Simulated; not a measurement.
Timings for CN6O2: PBE, PBE0 and more

CN6O2 (SMILES N#N.N#N.N#N.O=C=O) has 9 atoms, and is taken here as neutral and with spin multiplicity 1. A geometry optimisation at the PBE0-D4/def2-TZVPP level (279 basis functions) needed 66 s, on 4 threads of an AMD EPYC 9R45 (Zen 5).

Neighbour distances at the start: N–N 1.11 Å, C–O 1.17 Å. No bond of normal length joins N2, N2, N2 and CO2, which come within 3.10 Å. Geometry optimisations, run with an electronic-structure code.

Method   Basis                       Energy (hartree)  Dipole (D)  Wall time  Hardware
PBE-D4   def2-SVP (126 functions)    −516.23081        0.16        73 s       4 threads, Arm Neoverse V2
HF       6-31G* (135 functions)      −514.46807        0.13        36 s       4 threads, Arm Neoverse V2
PBE0-D4  def2-TZVPP (279 functions)  −516.81250        0.14        66 s       4 threads, AMD EPYC 9R45 (Zen 5)

No ratio to PBE-D4/def2-SVP is drawn for PBE0-D4/def2-TZVPP, since the runs differ in hardware and settings.

The PBE0-D4/def2-TZVPP run was launched with:
    dft run input.yaml --threads 4 --pin off --max-ram 10240MiB --backend cpu --events-out ev --progress --plain --runs-dir out

Each time is the wall time of a single run on a host shared with other jobs, which makes it rough. The program was a development build of December 2026, and later builds may differ in speed. Unless noted, its times include a search for a lower state from other starts. The results hold for the settings shown, and need not be converged.
